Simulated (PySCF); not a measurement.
# C6H5O4S at 2 levels of theory: results, times and hardware

C6H5O4S (SMILES O=S(=O)([O-])c1ccc(O)cc1) has 16 atoms, and is taken here with a charge of −1 and with spin multiplicity 1. A run at the PBE0/def2-SVP level (183 basis functions) finished in 15 s in PySCF, on 1 thread of an Intel Xeon at 2.6 GHz. Every run below took under a minute.

Neighbour distances include: S–O 1.46 Å, C–S 1.81 Å, C–O 1.38 Å, C–C 1.38 to 1.39 Å. Single point, run with PySCF 2.14.0 (with in-house routines). Settings: def2-SVP (183 functions); density fitting; continuum solvent, chloroform. PBE0 took 15 s on 1 thread of an Intel Xeon at 2.6 GHz. Result: energy −929.57438 hartree, HOMO–LUMO gap 6.09 eV.

The geometry is the same as above. NMR calculation with field gradients, run with PySCF 2.14.0 (with in-house routines). Settings: pcSseg-1 (219 functions); density fitting; continuum solvent, chloroform. KT3 took 37 s on 1 thread of an Intel Xeon at 2.6 GHz. Result: mean C shielding 60.8 ppm, mean H shielding 25.13 ppm, HOMO–LUMO gap 3.91 eV.

Times are wall-clock times, each measured once on a host shared with other jobs, which makes it rough. The results hold for the settings shown, and need not be converged.
